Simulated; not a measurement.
# YAl3O6: results and run times by method

The system is a crystal of composition YAl3O6. A run at the HSE06 level (10 atoms, 4×4×4 k mesh) needed 81 s, on 4 threads of an AMD EPYC 7B13 (Zen 3).

Cell: 10 atoms, space group R3, edges of 5.266 Å, angles of 56.9°, 9.60 Å³ per atom. Single points with forces, stress and bands on a path, computed with an electronic-structure code. Settings: no spin polarisation. Hardware for each run: 4 threads of an AMD EPYC 7B13 (Zen 3).

| Method | Basis | k mesh | Gap (eV) | Pressure (GPa) | Largest force (eV/Å) | Wall time | Notes |
| --- | --- | --- | --- | --- | --- | --- | --- |
| PBE | PAW, 420 eV | 6×6×6 | 5.13 | 5.9 | 0.137 | 6.1 s |  |
| r²SCAN | PAW, 500 eV | 6×6×6 | 5.89 | 0.0 | 0.004 | 8.4 s |  |
| HSE06 | PAW, 420 eV | 4×4×4 | 6.86 | −1.1 | 0.090 | 81 s |  |
| PBE0 | PAW, 420 eV | 4×4×4 | 7.60 | −1.1 | 0.089 | 74 s | also fields on a grid |

No ratio to PBE is drawn for r²SCAN, HSE06 or PBE0, since the runs differ in settings.

Starting cell: 10 atoms, space group R3, edges of 5.324 Å, angles of 56.8°, 9.89 Å³ per atom. Relaxations of cell and atoms, computed with an electronic-structure code. Settings: a 6×6×6 k mesh; no spin polarisation. Hardware for each run: 4 threads of an AMD EPYC 7B13 (Zen 3).

| Method | Basis | Relaxed volume (Å³/atom) | Gap (eV) | Wall time | Notes |
| --- | --- | --- | --- | --- | --- |
| PBEsol | PAW, 420 eV | 9.61 | 5.01 | 31 s | also fields on a grid |
| r²SCAN | PAW, 500 eV | 9.60 | 5.89 | 39 s |  |

No ratio is drawn from the two times, since the runs differ in settings.

The HSE06 run was launched with `dft run input.yaml --threads 4 --pin off --max-ram 6451MiB --backend cpu --events-out ev --progress --plain --runs-dir out`.

Each time is the wall time of a single run on a host shared with other jobs, which makes it rough. The program was a development build of December 2026, and later builds may differ in speed. Gaps are read on the k mesh, which can miss the band edges. The results hold for the settings shown, and need not be converged.
